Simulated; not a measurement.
# How long does CCSD(T) take for C2H6Al?

C2H6Al has 9 atoms, and is taken here with a charge of +1 and with spin multiplicity 1. A run at the CCSD(T)/def2-TZVP level (135 basis functions) took 14 s, on 1 thread of an Arm Neoverse V1. Every run below took under a minute.

Neighbour distances: Al–C 1.91 Å, C–H 1.10 Å. Single points, computed with an electronic-structure code. Settings: def2-TZVP (135 functions). Each run used 1 thread of an Arm Neoverse V1.

| Method | Energy (hartree) | Correlation energy (hartree) | Wall time | Notes |
| --- | --- | --- | --- | --- |
| PBE | −321.77123 | – | 2.2 s |  |
| SVWN5 | −320.20209 | – | 1.5 s |  |
| r²SCAN | −321.94431 | – | 4.2 s |  |
| HF | −320.94132 | – | 0.72 s |  |
| B3LYP | −322.05587 | – | 2.9 s |  |
| PBE0-D4 | −321.81233 | – | 2.8 s |  |
| ωB97M-V | −321.95461 | – | 11 s |  |
| B2PLYP | −321.82465 | – | 4.8 s | 7 frozen orbitals |
| MP2 | −321.33836 | −0.39703 | 1.6 s | 7 frozen orbitals |
| CCSD(T) | −321.39168 | −0.45035 | 14 s | 7 frozen orbitals |

With matching settings and hardware, ωB97M-V took about 7.6 times as long as SVWN5, B2PLYP about 3.3 times and MP2 about 1.1 times. No ratio to SVWN5 is drawn for CCSD(T), since the runs differ in settings. MP2 gives 88 % of the correlation energy of CCSD(T).

The CCSD(T) run was launched with `dft run run.yaml --threads 1 --pin off --max-ram 3480MiB --events-out events.jsonl --progress --plain --runs-dir runs`.

Each time is the wall time of a single run on a shared host, where other jobs can slow it. The times of the program are those of a development build of December 2026. Unless noted, its times include a search for a lower state from other starts. The results hold for the settings shown, and need not be converged.
